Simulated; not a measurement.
# Timings for C4H10O2Si: r²SCAN, CCSD(T) and more

C4H10O2Si (SMILES CO[Si](C)(C)C=O) has 17 atoms, and is taken here as neutral and with spin multiplicity 1. A run at the CCSD(T)/def2-SVP level (152 basis functions) finished in 2.4 min, on 2 threads of an Intel Xeon at 2.5 GHz (Skylake/Cascade Lake).

Neighbour distances: Si–O 1.66 Å, Si–C 1.86 to 1.93 Å, C–O 1.22 to 1.41 Å, C–H 1.10 to 1.14 Å. Single points, run with an electronic-structure code. Each run used 2 threads of an Intel Xeon at 2.5 GHz (Skylake/Cascade Lake).
- MP2 (def2-TZVPP, 368 functions; 11 frozen orbitals): 66 s; energy −597.40177 hartree, correlation energy −1.27041 hartree
- CCSD(T) (def2-SVP, 152 functions; 11 frozen orbitals): 2.4 min; energy −596.78372 hartree, correlation energy −1.12129 hartree

No cost ratio is given, since the runs differ in settings.

Another geometry was used too. Neighbour distances: Si–O 1.63 Å, Si–C 1.91 to 1.92 Å, C–O 1.21 to 1.40 Å, C–H 1.09 to 1.11 Å. Single point, run with an electronic-structure code. Settings: def2-SVP (152 functions); no search from other starts. r²SCAN-D4 took 8.1 s on 2 threads of an Intel Xeon at 2.5 GHz (Skylake/Cascade Lake). Result: energy −597.88973 hartree, HOMO–LUMO gap 3.23 eV.

The CCSD(T)/def2-SVP run was launched with `dft run input.yaml --threads 2 --pin off --max-ram 5220MiB --events-out events.jsonl --progress --plain --runs-dir runs`.

Each time is the wall time of a single run on a host shared with other jobs, which makes it rough. The program was a development build of December 2026, and later builds may differ in speed. Unless noted, its times include a search for a lower state from other starts. Results belong to these settings; their convergence is not shown here.
